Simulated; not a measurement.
# CH2Cl2Si at 2 levels of theory: results, times and hardware

CH2Cl2Si (SMILES C=[Si](Cl)Cl) has 6 atoms, and is taken here as neutral and with spin multiplicity 3, which need not be its ground state. A run at the PBE0/def2-TZVPD level (190 basis functions) took 34 s, on 1 thread of an Arm Neoverse V2. Every run below took under a minute.

Neighbour distances: Si–Cl 2.05 Å, Si–C 1.69 Å, C–H 1.08 Å. Single point, run with an electronic-structure code. Settings: def2-TZVPD (190 functions); unrestricted. PBE0 took 34 s on 1 thread of an Arm Neoverse V2. Result: energy −1248.71572 hartree.

Another geometry was used too. Neighbour distances: Si–Cl 2.00 Å, Si–C 1.75 Å, C–H 1.07 Å. Single point, run with an electronic-structure code. Settings: def2-SVP (78 functions); unrestricted; no search from other starts. r²SCAN-D4 took 4.8 s on 1 thread of an Arm Neoverse V2. Result: energy −1248.62128 hartree.

The PBE0/def2-TZVPD run was launched with `dft run input.yaml --threads 1 --pin off --max-ram 2610MiB --events-out events.jsonl --progress --plain --runs-dir runs`.

Times are wall-clock times, each measured once on a host shared with other jobs, which makes it rough. The times of the program are those of a development build of December 2026. Unless noted, its times include a search for a lower state from other starts. The results hold for the settings shown, and need not be converged.
